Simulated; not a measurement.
# How long does CAM-B3LYP take for C2H2Cl2Si?

C2H2Cl2Si has 7 atoms, and is taken here with a charge of +1 and with spin multiplicity 2. A run at the CAM-B3LYP-D3(BJ)/def2-TZVP level (185 basis functions) finished in 24 s, on 2 threads of an Arm Neoverse V1.

Neighbour distances: C–Cl 1.69 Å, Si–C 1.82 Å, C–C 1.33 Å, Si–H 1.48 Å. Single points, run with an electronic-structure code. Settings: unrestricted. Hardware for each run: 2 threads of an Arm Neoverse V1.
- SVWN5 (pcseg-2, 190 functions; no search from other starts; also forces): 15 s; energy −1282.17211 hartree
- CAM-B3LYP-D3(BJ) (def2-TZVP, 185 functions): 24 s; energy −1286.93693 hartree

No cost ratio is given, since the runs differ in settings.

The CAM-B3LYP-D3(BJ)/def2-TZVP run was launched with `dft run in.yaml --threads 2 --pin off --events-out ev --progress --plain --max-ram 4352MiB`.

Times are wall-clock times, each measured once on a host shared with other jobs, which makes it rough. The program was a development build of December 2026, and later builds may differ in speed. Unless noted, its times include a search for a lower state from other starts. The results hold for the settings shown, and need not be converged.
